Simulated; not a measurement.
# How long does CCSD(T) take for Be4?

Be4 has 4 atoms, and is taken here with a charge of −1 and with spin multiplicity 2. A run at the CCSD(T)/def2-TZVPPD level (88 basis functions) took 2.6 s, on 4 threads of an Arm Neoverse V1, building on an earlier run.

Neighbour distances: Be–Be 2.04 Å. Single points, computed with an electronic-structure code. Settings: unrestricted; no search from other starts. Each one ran with 4 threads of an Arm Neoverse V1.

| Method | Basis | Energy (hartree) | Correlation energy (hartree) | Wall time | Notes |
| --- | --- | --- | --- | --- | --- |
| BLYP | def2-TZVPD (88 functions) | −58.84448 | – | 0.85 s | started from an earlier run |
| PBE | def2-TZVPD (88 functions) | −58.76446 | – | 0.80 s | started from an earlier run |
| r²SCAN | def2-TZVPD (88 functions) | −58.84623 | – | 1.7 s | started from an earlier run |
| HF | 6-31G (36 functions) | −58.34992 | – | 0.15 s |  |
| B3LYP | def2-TZVPD (88 functions) | −58.89350 | – | 0.95 s | started from an earlier run |
| HSE06 | def2-TZVPD (88 functions) | −58.77184 | – | 1.0 s | started from an earlier run |
| ωB97M-V | def2-TZVPD (88 functions) | −58.82615 | – | 3.3 s | started from an earlier run |
| MP2 | def2-TZVPD (88 functions) | −58.68084 | −0.28604 | 0.35 s | no frozen orbitals; started from an earlier run |
| RPA@PBE | def2-TZVPD (88 functions) | −58.97310 | −0.60321 | 1.0 s | no frozen orbitals; started from an earlier run |
| CCSD(T) | def2-TZVPPD (88 functions) | −58.75613 | −0.36133 | 2.6 s | no frozen orbitals; started from an earlier run |

No ratio to PBE/def2-TZVPD is drawn for the higher levels, because of different settings or a start from an earlier run. The highest filled level lies above zero in at least one run, where the extra charge is then held only by the finite basis. ⟨S²⟩ of the unrestricted determinant reaches 1.52, against 0.75 for a pure spin state. The T1 diagnostic reaches 0.077, so coupled cluster is less dependable here than usual.

Neighbour distances at the start: Be–Be 2.05 Å. Geometry optimisations, run with an electronic-structure code. Settings: aug-cc-pVTZ (184 functions); unrestricted.

| Method | Energy (hartree) | Correlation energy (hartree) | Wall time | Hardware |
| --- | --- | --- | --- | --- |
| PBE | −58.77253 | – | 51 s | 2 threads, Arm Neoverse V2 |
| r²SCAN | −58.85349 | – | 47 s | 2 threads, Arm Neoverse V1 |
| PBE0 | −58.78470 | – | 28 s | 2 threads, Arm Neoverse V2 |
| MP2 | −58.66606 | −0.27424 | 40 s | 2 threads, Arm Neoverse V2 |

No ratio to PBE is drawn for r²SCAN, PBE0 or MP2, because of different hardware or possibly different numbers of steps. ⟨S²⟩ of the unrestricted determinant reaches 1.31, against 0.75 for a pure spin state.

The CCSD(T)/def2-TZVPPD run was launched with `dft run in.yaml --threads 4 --pin off --events-out ev --progress --plain --max-ram 3916MiB`.

Each time is the wall time of a single run on a host shared with other jobs, which makes it rough. The program was a development build of December 2026, and later builds may differ in speed. Unless noted, its times include a search for a lower state from other starts. Results belong to these settings; their convergence is not shown here.
